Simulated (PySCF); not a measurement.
# C6H8Ge at 2 levels of theory: results, times and hardware

C6H8Ge (SMILES [GeH2].c1ccccc1) has 15 atoms, and is taken here as neutral and with spin multiplicity 1. An NMR calculation at the PBE0/pcSseg-1 level (183 basis functions) took 66 s in PySCF, on 1 thread of an Arm Neoverse N1. Every run below took under five minutes.

Neighbour distances: C–C 1.38 to 1.39 Å, Ge–H 1.62 Å, C–H 1.08 Å. No bond of normal length joins GeH2 and C6H6, which come within 2.74 Å. NMR calculations with field gradients, computed with PySCF 2.14.0 (with in-house routines). Settings: density fitting. Each one ran with 1 thread of an Arm Neoverse N1.

| Method | Basis | Mean C shielding (ppm) | Mean H shielding (ppm) | HOMO–LUMO gap (eV) | Wall time |
| --- | --- | --- | --- | --- | --- |
| B97-2 | STO-3G (56 functions) | 128.5 | 26.16 | 4.35 | 17 s |
| PBE0 | pcSseg-1 (183 functions) | 53.0 | 23.68 | 4.59 | 66 s |

No ratio is drawn from the two times, since the runs differ in settings.

Each time is the wall time of a single run on a shared host, where other jobs can slow it. Results belong to these settings; their convergence is not shown here.
